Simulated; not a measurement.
# Timings for Si12O23F: PBE, HSE06 and more

The system is a supercell of composition Si12O23F. A run at the HSE06 level (36 atoms, 1×1×1 shifted k mesh) finished in 32 s, on 8 threads of an Intel Xeon Platinum 8488C (Sapphire Rapids), building on an earlier run.

Cell: 36 atoms, edges of 7.454, 7.454 and 10.042 Å, angles of 70.3°, 70.3° and 71.4°, 13.36 Å³ per atom. Single points with forces, run with an electronic-structure code. Settings: a 1×1×1 shifted k mesh; spin-polarised; total moment held. Each run used 8 threads of an Intel Xeon Platinum 8488C (Sapphire Rapids).

| Method | Basis | Gap (eV) | Largest force (eV/Å) | Net moment (μB) | Wall time | Notes |
| --- | --- | --- | --- | --- | --- | --- |
| PBE | PAW (an earlier set), 550 eV | 1.74 | 0.017 | 1.00 | 4.8 s |  |
| r²SCAN | PAW (an earlier set), 500 eV | 2.62 | 0.546 | 1.00 | 7.1 s |  |
| HSE06 | PAW (an earlier set), 420 eV | 3.22 | 0.695 | 1.00 | 32 s | started from an earlier run; also populations, field gradients and analysis of states |

No ratio to PBE is drawn for r²SCAN or HSE06, since the runs differ in settings.

The HSE06 run was launched with `dft run input.yaml --threads 8 --pin off --max-ram 19783MiB --backend cpu --events-out ev --progress --plain --runs-dir out`.

Each time is the wall time of a single run on a host shared with other jobs, which makes it rough. The times of the program are those of a development build of December 2026. With spin, its times can include a search for a lower state. Gaps lie between the cell's highest filled and lowest empty level on the k mesh. The 1×1×1 mesh is coarse, and a denser one would cost more. The results hold for the settings shown, and need not be converged.
